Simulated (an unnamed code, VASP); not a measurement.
LiBeH3 at 2 levels of theory: results, times and hardware

The system is a crystal of composition LiBeH3. A relaxation of cell and atoms at the r²SCAN+rVV10 level (10 atoms, 6×6×6 k mesh) needed 72 min in VASP, with 1 MPI rank on an AMD EPYC (Zen 5).

Starting cell: 10 atoms, space group R-3, edges of 4.800 Å, angles of 52.7°, 6.48 Å³ per atom. Relaxation of cell and atoms, run with VASP 6.6.1. Settings: plane waves to 830 eV with PAW (Be, H, Li_sv); a 6×6×6 k mesh; no spin polarisation. r²SCAN+rVV10 took 72 min with 1 MPI rank on an AMD EPYC (Zen 5). Result: relaxed volume 6.52 Å³/atom, gap 4.19 eV.

The time of r²SCAN+rVV10 includes a first relaxation with PBE, which took 4.2 min.

Starting cell: 10 atoms, edges of 4.806, 4.806 and 5.247 Å, angles of 90.4°, 116.8° and 119.3°, 9.02 Å³ per atom. Relaxation of cell and atoms, computed with the unnamed code. Settings: plane waves to 420 eV with PAW; a 6×6×6 k mesh; no spin polarisation; PBEsol. Result: relaxed volume 6.48 Å³/atom, gap 3.46 eV.

Each step of the r²SCAN+rVV10 run was launched with:
    mpirun -np 1 vasp_std > vasp.out

Times are wall-clock times, each measured once on a host shared with other jobs, which makes it rough. Gaps are read on the k mesh, which can miss the band edges. The results hold for the settings shown, and need not be converged.
